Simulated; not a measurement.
# C2H5AlLi at 2 levels of theory: results, times and hardware

C2H5AlLi has 9 atoms, and is taken here as neutral and with spin multiplicity 2. A run at the r²SCAN-D4/def2-SVP level (80 basis functions) needed 2.2 s, on 2 threads of an Intel Xeon at 2.7 GHz.

Neighbour distances include: Al–C 2.06 Å, Li–Al 2.51 Å, C–C 1.53 Å, Li–C 2.51 Å. Single points, run with an electronic-structure code. Settings: unrestricted. Each run used 2 threads of an Intel Xeon at 2.7 GHz.

| Method | Basis | Energy (hartree) | Wall time | Notes |
| --- | --- | --- | --- | --- |
| r²SCAN-D4 | def2-SVP (80 functions) | −328.87841 | 2.2 s | no search from other starts |
| HF | STO-3G (29 functions) | −324.03064 | 0.64 s |  |

No cost ratio is given, since the runs differ in settings. ⟨S²⟩ of the unrestricted determinant reaches 0.92, against 0.75 for a pure spin state.

The r²SCAN-D4/def2-SVP run was launched with `dft run input.yaml --threads 2 --pin off --max-ram 4350MiB --events-out events.jsonl --progress --plain --runs-dir runs`.

Times are wall-clock times, each measured once on a shared host, where other jobs can slow it. The times of the program are those of a development build of December 2026. Unless noted, its times include a search for a lower state from other starts. Results belong to these settings; their convergence is not shown here.
